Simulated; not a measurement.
# NaTaO3 at 2 levels of theory: results, times and hardware

The system is a crystal of composition NaTaO3. A run at the r²SCAN level (20 atoms, 4×4×4 k mesh) finished in 39 s, on 1 thread of an Arm Neoverse V2. Every run below took under a minute.

Cell: 20 atoms, space group Fd-3m, edges of 7.423 Å, angles of 60°, 14.46 Å³ per atom. Single points with forces, stress, populations and field gradients, run with an electronic-structure code. Settings: a 4×4×4 k mesh; no spin polarisation. Each one ran with 1 thread of an Arm Neoverse V2.

| Method | Basis | Gap (eV) | Pressure (GPa) | Largest force (eV/Å) | Wall time | Notes |
| --- | --- | --- | --- | --- | --- | --- |
| PBE | PAW, 420 eV | 2.74 | −0.9 | 0.139 | 21 s | also fields on a grid |
| r²SCAN | PAW, 500 eV | 3.21 | −4.8 | 0.345 | 39 s |  |

No cost ratio is given, since the runs differ in settings.

The r²SCAN run was launched with `dft run input.yaml --threads 1 --pin off --max-ram 2560MiB --backend cpu --events-out ev --progress --plain --runs-dir out`.

Times are wall-clock times, each measured once on a shared host, where other jobs can slow it. The program was a development build of December 2026, and later builds may differ in speed. Gaps are read on the k mesh, which can miss the band edges. The results hold for the settings shown, and need not be converged.
